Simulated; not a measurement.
# Timings for La4Se3O4: PBE and r²SCAN

The system is a crystal of composition La4Se3O4. A relaxation of cell and atoms at the r²SCAN level (11 atoms, 3×5×5 k mesh) took 2.2 min, on 2 threads of an AMD EPYC 9R45 (Zen 5), building on an earlier run.

Starting cell: 11 atoms, space group Amm2, edges of 8.627, 4.117 and 6.932 Å, angles of 107.3°, 90° and 90°, 21.38 Å³ per atom. Relaxation of cell and atoms, run with an electronic-structure code. Further output: DOS, populations and fields on a grid. Settings: plane waves to 500 eV with PAW; a 3×5×5 k mesh; no spin polarisation; started from an earlier run. r²SCAN took 2.2 min on 2 threads of an AMD EPYC 9R45 (Zen 5). Result: relaxed volume 21.18 Å³/atom, gap 2.34 eV.

Starting cell: 11 atoms, space group Amm2, edges of 8.592, 6.953 and 6.953 Å, angles of 34.5°, 90° and 90°, 21.37 Å³ per atom. Relaxation of cell and atoms, run with an electronic-structure code. Settings: plane waves to 420 eV with PAW; a 4×8×8 k mesh; no spin polarisation. PBE took 40 min on 1 thread of an Arm Neoverse N1. Result: relaxed volume 21.35 Å³/atom, gap 1.44 eV.

The r²SCAN run was launched with `dft run input.yaml --threads 2 --pin off --max-ram 3584MiB --backend cpu --events-out ev --progress --plain --runs-dir out`.

Each time is the wall time of a single run on a shared host, where other jobs can slow it. The times of the program are those of a development build of December 2026. Gaps are read on the k mesh, which can miss the band edges. The results hold for the settings shown, and need not be converged.
